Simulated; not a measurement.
# The cost of calculations on C2H6NaSi

C2H6NaSi has 10 atoms, and is taken here with a charge of +1 and with spin multiplicity 1. A run at the r²SCAN-D4/def2-SVP level (91 basis functions) needed 1.6 s, on 2 threads of an Intel Xeon at 2.7 GHz. Every run below took under ten seconds.

Neighbour distances: Na–Si 3.03 Å, C–C 1.34 Å, Si–H 1.47 Å, C–H 1.08 Å. No bond of normal length joins C2H4 and NaSiH2, which come within 2.47 Å. Single points, computed with an electronic-structure code. Hardware for each run: 2 threads of an Intel Xeon at 2.7 GHz.

| Method | Basis | Energy (hartree) | Wall time | Notes |
| --- | --- | --- | --- | --- |
| r²SCAN-D4 | def2-SVP (91 functions) | −531.02496 | 1.6 s | no search from other starts |
| HF | STO-3G (34 functions) | −523.58072 | 0.24 s |  |

No cost ratio is given, since the runs differ in settings.

The r²SCAN-D4/def2-SVP run was launched with `dft run input.yaml --threads 2 --pin off --max-ram 4350MiB --events-out events.jsonl --progress --plain --runs-dir runs`.

Times are wall-clock times, each measured once on a host shared with other jobs, which makes it rough. The times of the program are those of a development build of December 2026. Unless noted, its times include a search for a lower state from other starts. The results hold for the settings shown, and need not be converged.
